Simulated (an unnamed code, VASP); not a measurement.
# LuF3: results and run times by method

The system is a crystal of composition LuF3. A run at the HSE06 level (4 atoms, 6×6×4 k mesh) finished in 44 s in the unnamed code, on 4 threads of an Arm Neoverse N1.

Cell: 4 atoms, space group P-3m1, edges of 3.866, 3.866 and 4.268 Å, angles of 90°, 90° and 120°, 13.81 Å³ per atom. Single points with forces and stress, computed with the unnamed code. Settings: no spin polarisation.

| Method | Basis | k mesh | Gap (eV) | Pressure (GPa) | Largest force (eV/Å) | Wall time | Hardware | Notes |
| --- | --- | --- | --- | --- | --- | --- | --- | --- |
| PBE | PAW, 420 eV | 6×6×4 | 6.79 | 4.3 | 0.096 | 1.3 s | 4 threads, Arm Neoverse N1 |  |
| r²SCAN | PAW, 500 eV | 6×6×6 | 7.26 | 0.0 | 0.000 | 4.4 s | 2 threads, Arm Neoverse V1 |  |
| HSE06 | PAW, 420 eV | 6×6×4 | 9.43 | 1.8 | 0.009 | 44 s | 4 threads, Arm Neoverse N1 |  |
| PBE0 | PAW, 420 eV | 6×6×4 | 10.19 | 1.7 | 0.006 | 76 s | 2 threads, Arm Neoverse V2 | also bands on a path and fields on a grid |

At the same numerical settings on the same kind of machine, HSE06 took about 33 times as long as PBE. No ratio to PBE is drawn for r²SCAN or PBE0, since the runs differ in hardware and settings. The gap is 2.64 eV wider with HSE06 than with PBE.

The starting cell is the same as above. Relaxation of cell and atoms, run with the unnamed code. Settings: plane waves to 420 eV with PAW; a 6×6×4 k mesh; no spin polarisation. HSE06 took 3.3 min on 2 threads of an Arm Neoverse V2. Result: relaxed volume 14.07 Å³/atom, gap 9.35 eV.

Another cell: 4 atoms, space group P-3m1, edges of 3.816, 3.816 and 4.207 Å, angles of 90°, 90° and 120°, 13.26 Å³ per atom. Single points with forces and stress, computed with VASP 6.6.1. Settings: plane waves to 520 eV with PAW (F, Lu); no spin polarisation.

| Method | k mesh | Gap (eV) | Pressure (GPa) | Largest force (eV/Å) | Notes |
| --- | --- | --- | --- | --- | --- |
| PBE | 5×5×4 | 6.69 | 10.5 | 0.286 | also fields on a grid |
| r²SCAN | 5×5×4 | 7.23 | 6.6 | 0.191 | also fields on a grid |
| B3LYP | 3×3×4 | 9.61 | 10.9 | 0.277 |  |

The gap is 0.54 eV wider with r²SCAN than with PBE.

Starting cell: 4 atoms, space group P-3m1, edges of 3.926, 3.926 and 4.309 Å, angles of 90°, 90° and 120°, 14.38 Å³ per atom. Relaxations of cell and atoms, run with the unnamed code. Settings: a 12×12×6 k mesh; no spin polarisation. Each one ran with 2 threads of an Arm Neoverse V2.

| Method | Basis | Relaxed volume (Å³/atom) | Gap (eV) | Wall time | Notes |
| --- | --- | --- | --- | --- | --- |
| PBEsol | PAW, 420 eV | 13.77 | 6.63 | 31 s | also fields on a grid |
| r²SCAN | PAW, 500 eV | 13.81 | 7.26 | 42 s |  |

No cost ratio is given, since the runs differ in settings.

The HSE06 (single point) run was launched with `dft run input.yaml --threads 4 --pin off --max-ram 4608MiB --backend cpu --events-out ev --progress --plain --runs-dir out`.

Times are wall-clock times, each measured once on a host shared with other jobs, which makes it rough. The unnamed code was a development build of December 2026, and later builds may differ in speed. Gaps are read on the k mesh, which can miss the band edges. Results belong to these settings; their convergence is not shown here.
